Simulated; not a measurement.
BaCaI4 at 2 levels of theory: results, times and hardware

The system is a crystal of composition BaCaI4. A relaxation of cell and atoms at the r²SCAN+rVV10 level (6 atoms, 4×4×4 k mesh) took 1.9 min, on 2 threads of an Intel Xeon Platinum 8488C (Sapphire Rapids). Every run below took under five minutes.

Starting cell: 6 atoms, space group I222, edges of 6.906 Å, angles of 104°, 115.2° and 109.4°, 41.85 Å³ per atom. Relaxation of cell and atoms, computed with an electronic-structure code. Further output: fields on a grid. Settings: plane waves to 500 eV with PAW; a 4×4×4 k mesh; no spin polarisation. r²SCAN+rVV10 took 1.9 min on 2 threads of an Intel Xeon Platinum 8488C (Sapphire Rapids). Result: relaxed volume 43.05 Å³/atom, gap 3.06 eV.

Starting cell: 6 atoms, space group I222, edges of 7.531 Å, angles of 128.6°, 122.7° and 80.5°, 45.16 Å³ per atom. Relaxation of cell and atoms, run with an electronic-structure code. Further output: fields on a grid. Settings: plane waves to 420 eV with PAW; a 4×4×4 k mesh; no spin polarisation. PBEsol took 3.6 min on 2 threads of an Intel Xeon Platinum 8488C (Sapphire Rapids). Result: relaxed volume 41.85 Å³/atom, gap 2.61 eV.

The r²SCAN+rVV10 run was launched with:
    dft run input.yaml --threads 2 --pin off --max-ram 2211MiB --backend cpu --events-out ev --progress --plain --runs-dir out

Each time is the wall time of a single run on a shared host, where other jobs can slow it. The times of the program are those of a development build of December 2026. Gaps are read on the k mesh, which can miss the band edges. The results hold for the settings shown, and need not be converged.
